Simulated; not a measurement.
# How long does CCSD(T) take for C4H7Cl2FSi?

C4H7Cl2FSi (SMILES FC=C(C[SiH3])C(Cl)Cl) has 15 atoms, and is taken here as neutral and with spin multiplicity 1. A run at the CCSD(T)/def2-SVP level (159 basis functions) needed 58 s, on 4 threads of an Arm Neoverse V1. Every run below took under a minute.

Neighbour distances include: C–Cl 1.81 Å, Si–C 1.92 Å, C–F 1.34 Å, C–C 1.34 to 1.50 Å. Single points, computed with an electronic-structure code. Hardware for each run: 4 threads of an Arm Neoverse V1.

| Method | Basis | Energy (hartree) | Correlation energy (hartree) | Wall time | Notes |
| --- | --- | --- | --- | --- | --- |
| MP2 | def2-TZVPP (379 functions) | −1464.42984 | −1.41525 | 17 s | 20 frozen orbitals |
| CCSD(T) | def2-SVP (159 functions) | −1463.51107 | −1.21237 | 58 s | 20 frozen orbitals |

No ratio is drawn from the two times, since the runs differ in settings.

Another geometry was used too. Neighbour distances include: C–Cl 1.79 Å, Si–C 1.92 Å, C–F 1.34 Å, C–C 1.33 to 1.49 Å. Single point, computed with an electronic-structure code. Settings: def2-SVP (159 functions); no search from other starts. r²SCAN-D4 took 3.3 s on 4 threads of an Arm Neoverse V1. Result: energy −1465.54395 hartree.

The CCSD(T)/def2-SVP run was launched with `dft run input.yaml --threads 4 --pin off --max-ram 7830MiB --events-out events.jsonl --progress --plain --runs-dir runs`.

Each time is the wall time of a single run on a shared host, where other jobs can slow it. The times of the program are those of a development build of December 2026. Unless noted, its times include a search for a lower state from other starts. The results hold for the settings shown, and need not be converged.
